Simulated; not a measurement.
# How long does CCSD(T) take for C4H7F3OS?

C4H7F3OS (SMILES CSCOCC(F)(F)F) has 16 atoms, and is taken here as neutral and with spin multiplicity 1. A run at the CCSD(T)/def2-SVP level (165 basis functions) took 83 s, on 4 threads of an Arm Neoverse V2. Every run below took under five minutes.

Neighbour distances include: C–S 1.82 to 1.83 Å, C–F 1.35 to 1.36 Å, C–O 1.41 to 1.42 Å, C–C 1.53 Å. Single points, computed with an electronic-structure code. Each one ran with 4 threads of an Arm Neoverse V2.

| Method | Basis | Energy (hartree) | Correlation energy (hartree) | Wall time | Notes |
| --- | --- | --- | --- | --- | --- |
| MP2 | def2-TZVPP (388 functions) | −928.31487 | −1.83062 | 13 s | 13 frozen orbitals |
| CCSD(T) | def2-SVP (165 functions) | −927.22694 | −1.52129 | 83 s | 13 frozen orbitals |

No cost ratio is given, since the runs differ in settings.

Another geometry was used too. Neighbour distances include: C–S 1.81 to 1.83 Å, C–F 1.34 Å, C–O 1.40 Å, C–C 1.53 Å. Single point, run with an electronic-structure code. Settings: def2-SVP (165 functions); no search from other starts. r²SCAN-D4 took 2.3 s on 4 threads of an Arm Neoverse V2. Result: energy −928.77235 hartree.

The CCSD(T)/def2-SVP run was launched with `dft run input.yaml --threads 4 --pin off --max-ram 7830MiB --events-out events.jsonl --progress --plain --runs-dir runs`.

Each time is the wall time of a single run on a host shared with other jobs, which makes it rough. The times of the program are those of a development build of December 2026. Unless noted, its times include a search for a lower state from other starts. The results hold for the settings shown, and need not be converged.
